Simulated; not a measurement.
# What r²SCAN and CCSD(T) cost for C3H6FNSi

C3H6FNSi (SMILES N#CC[SiH2]CF) has 12 atoms, and is taken here as neutral and with spin multiplicity 1. A run at the CCSD(T)/def2-SVP level (118 basis functions) took 38 s, on 2 threads of an AMD EPYC (Zen 3). Every run below took under a minute.

Neighbour distances include: Si–C 1.90 to 1.91 Å, C–F 1.38 Å, C–N 1.16 Å, C–C 1.45 Å. Single points, run with an electronic-structure code. Each one ran with 2 threads of an AMD EPYC (Zen 3).
- MP2 (def2-TZVPP, 281 functions; 10 frozen orbitals): 21 s; energy −561.07397 hartree, correlation energy −1.04813 hartree
- CCSD(T) (def2-SVP, 118 functions; 10 frozen orbitals): 38 s; energy −560.51371 hartree, correlation energy −0.91426 hartree

No cost ratio is given, since the runs differ in settings.

Another geometry was used too. Neighbour distances include: Si–C 1.92 Å, C–F 1.38 Å, C–N 1.14 Å, C–C 1.43 Å. Single point, computed with an electronic-structure code. Settings: def2-SVP (118 functions); no search from other starts. r²SCAN-D4 took 4.2 s on 2 threads of an AMD EPYC (Zen 3). Result: energy −561.51410 hartree, HOMO–LUMO gap 7.17 eV.

The CCSD(T)/def2-SVP run was launched with `dft run input.yaml --threads 2 --pin off --max-ram 5220MiB --events-out events.jsonl --progress --plain --runs-dir runs`.

Times are wall-clock times, each measured once on a host shared with other jobs, which makes it rough. The program was a development build of December 2026, and later builds may differ in speed. Unless noted, its times include a search for a lower state from other starts. Results belong to these settings; their convergence is not shown here.
